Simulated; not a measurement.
Timings for C3H2Be: HF and r²SCAN

C3H2Be has 6 atoms, and is taken here as neutral and with spin multiplicity 1. A run at the r²SCAN-D4/def2-SVP level (61 basis functions) needed 3.6 s, on 1 thread of an Intel Xeon at 2.5 GHz (Skylake/Cascade Lake). Every run below took under ten seconds.

Neighbour distances: C–C 1.21 to 1.41 Å, Be–C 1.56 Å, C–H 1.05 to 1.09 Å. Single points, computed with an electronic-structure code. Each run used 1 thread of an Intel Xeon at 2.5 GHz (Skylake/Cascade Lake).

Method     Basis                    Energy (hartree)  Wall time  Notes
r²SCAN-D4  def2-SVP (61 functions)  −129.86720        3.6 s      no search from other starts
HF         STO-3G (22 functions)    −127.53147        0.72 s

No cost ratio is given, since the runs differ in settings.

The r²SCAN-D4/def2-SVP run was launched with:
    dft run input.yaml --threads 1 --pin off --max-ram 2610MiB --events-out events.jsonl --progress --plain --runs-dir runs

Each time is the wall time of a single run on a host shared with other jobs, which makes it rough. The times of the program are those of a development build of December 2026. Unless noted, its times include a search for a lower state from other starts. The results hold for the settings shown, and need not be converged.
